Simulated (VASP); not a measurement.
# AgBi: results and run times by method

The system is a crystal of composition AgBi. A run at the r²SCAN level (2 atoms, 10×10×10 k mesh) needed 91 s in VASP, with 1 MPI rank on an Intel Xeon.

Starting cell: 2 atoms, space group Fm-3m, edges of 4.165 Å, angles of 60°, 25.55 Å³ per atom. Relaxation of cell and atoms, run with VASP 6.6.1. Settings: plane waves to 600 eV with PAW (Ag, Bi_d); a 16×16×16 k mesh; no spin polarisation. PBE took 12 min with 1 MPI rank on a virtual AMD Turin. Result: relaxed volume 26.44 Å³/atom, no gap.

A busy host probably lengthened the run of PBE.

Another cell: 2 atoms, space group Fm-3m, edges of 4.058 Å, angles of 60°, 23.63 Å³ per atom. Single point, computed with VASP 6.6.1. Settings: plane waves to 550 eV with PAW (Ag, Bi_d); a 10×10×10 k mesh; no spin polarisation. r²SCAN took 91 s with 1 MPI rank on an Intel Xeon. Result: no gap, pressure 6.8 GPa.

The time of r²SCAN includes a first step with PBE, which took 21 s.

Each step of the r²SCAN run was launched with `mpirun -np 1 vasp_std > vasp.out`.

Times are wall-clock times, each measured once on a host shared with other jobs, which makes it rough. The results hold for the settings shown, and need not be converged.
